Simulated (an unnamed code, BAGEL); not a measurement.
# SiNH3OF at 2 levels of theory: results, times and hardware

SiNH3OF (SMILES N[Si](O)F) has 7 atoms, and is taken here as neutral and with spin multiplicity 4, which need not be its ground state. A run at the PBE0/def2-TZVPD level (187 basis functions) took 42 s in the unnamed code, on 1 thread of an AMD EPYC (Zen 3). Every run below took under a minute.

Neighbour distances include: Si–F 1.64 Å, Si–O 1.66 Å, Si–N 1.73 Å, O–H 0.97 Å. Single point, run with the unnamed code. Settings: def2-TZVPD (187 functions); unrestricted. PBE0 took 42 s on 1 thread of an AMD EPYC (Zen 3). Result: energy −520.72408 hartree.

Another geometry was used too. Neighbour distances include: Si–F 1.60 Å, Si–O 1.64 Å, Si–N 1.70 Å, O–H 0.96 Å. Single point, run with BAGEL 1.2.2. Settings: cc-pVDZ (75 functions); restricted open-shell; density fitting with qzvpp-jkfit. HF took 2.5 s on 1 thread of an Intel Xeon 6975P-C (Granite Rapids). Result: energy −519.26893 hartree, dipole 3.31 D.

The PBE0/def2-TZVPD run was launched with `dft run input.yaml --threads 1 --pin off --max-ram 2610MiB --events-out events.jsonl --progress --plain --runs-dir runs`.

Each time is the wall time of a single run on a host shared with other jobs, which makes it rough. The times of the unnamed code are those of a development build of December 2026. Unless noted, its times include a search for a lower state from other starts. Results belong to these settings; their convergence is not shown here.
